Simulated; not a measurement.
C2H3: results and run times by method

C2H3 has 5 atoms, and is taken here with a charge of +1 and with spin multiplicity 3, which need not be its ground state. A run at the CCSD(T)/def2-QZVPP level (204 basis functions) finished in 23 s, on 4 threads of an Arm Neoverse V2.

Neighbour distances: C–C 1.43 Å, C–H 1.10 to 1.12 Å. Single points, computed with an electronic-structure code. Settings: unrestricted.

Method    Basis                       Energy (hartree)  Correlation energy (hartree)  Wall time  Hardware                                            Notes
PBE       cc-pVDZ (43 functions)      −77.33448         –                             0.69 s     1 thread, AMD EPYC 9B45 (Zen 5)
r²SCAN    cc-pVDZ (43 functions)      −77.40318         –                             1.3 s      1 thread, AMD EPYC 9B45 (Zen 5)                     also forces
HF        cc-pVDZ (43 functions)      −76.99251         –                             0.15 s     1 thread, AMD EPYC 9B45 (Zen 5)
B3LYP     cc-pVDZ (43 functions)      −77.44552         –                             0.39 s     1 thread, AMD EPYC 9B45 (Zen 5)
r²SCANh   cc-pVDZ (43 functions)      −77.40031         –                             0.66 s     1 thread, AMD EPYC 9B45 (Zen 5)
ωB97X-V   cc-pVDZ (43 functions)      −77.41710         –                             1.3 s      1 thread, AMD EPYC 9B45 (Zen 5)
B2PLYP    cc-pVDZ (43 functions)      −77.35601         –                             0.48 s     1 thread, AMD EPYC 9B45 (Zen 5)                     2 frozen orbitals
MP2       cc-pVDZ (43 functions)      −77.19093         −0.19842                      0.18 s     1 thread, AMD EPYC 9B45 (Zen 5)                     no frozen orbitals
RPA@PBE   cc-pVDZ (43 functions)      −77.34761         −0.37660                      1.1 s      1 thread, AMD EPYC 9B45 (Zen 5)                     2 frozen orbitals
CCSD(T)   cc-pVDZ (43 functions)      −77.22538         −0.23287                      1.6 s      1 thread, AMD EPYC 9B45 (Zen 5)                     2 frozen orbitals; also forces
CCSD(T)   def2-TZVPP (104 functions)  −77.29079         −0.27705                      8.5 s      1 × NVIDIA H100 + 2 threads, AMD EPYC 7R13 (Zen 3)  2 frozen orbitals
CCSD(T)   def2-QZVPP (204 functions)  −77.30821         −0.29098                      23 s       4 threads, Arm Neoverse V2                          2 frozen orbitals
CCSDT(Q)  cc-pVDZ (43 functions)      −77.22688         −0.23437                      11 s       1 thread, AMD EPYC 9B45 (Zen 5)                     2 frozen orbitals

No ratio to PBE/cc-pVDZ is drawn for the higher levels, because of different hardware or settings or searches for a lower state. CCSDT(Q)/cc-pVDZ lies 1.50 millihartree below CCSD(T)/cc-pVDZ. A busy host probably lengthened the run of CCSD(T)/def2-TZVPP.

The CCSD(T)/def2-QZVPP run was launched with:
    dft run in.yaml --threads 4 --pin off --events-out ev --progress --plain --max-ram 9574MiB

Each time is the wall time of a single run on a shared host, where other jobs can slow it. Other jobs may have used the GPU too. The times of the program are those of a development build of December 2026. Unless noted, its times include a search for a lower state from other starts. Results belong to these settings; their convergence is not shown here.
